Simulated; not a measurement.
# What HF and r²SCAN cost for C3H4F2O3

C3H4F2O3 (SMILES FC1OCOC(F)O1) has 12 atoms, and is taken here as neutral and with spin multiplicity 1. A run at the r²SCAN-D4/def2-SVP level (132 basis functions) finished in 1.7 s, on 4 threads of an Arm Neoverse V1. Every run below took under ten seconds.

Neighbour distances: C–F 1.35 to 1.37 Å, C–O 1.37 to 1.42 Å, C–H 1.09 to 1.11 Å. Single points, run with an electronic-structure code. Hardware for each run: 4 threads of an Arm Neoverse V1.
- r²SCAN-D4 (def2-SVP, 132 functions; no search from other starts): 1.7 s; energy −541.40022 hartree
- HF (STO-3G, 44 functions): 0.18 s; energy −532.17217 hartree

No ratio is drawn from the two times, since the runs differ in settings.

The r²SCAN-D4/def2-SVP run was launched with `dft run input.yaml --threads 4 --pin off --max-ram 7830MiB --events-out events.jsonl --progress --plain --runs-dir runs`.

Times are wall-clock times, each measured once on a shared host, where other jobs can slow it. The program was a development build of December 2026, and later builds may differ in speed. Unless noted, its times include a search for a lower state from other starts. The results hold for the settings shown, and need not be converged.
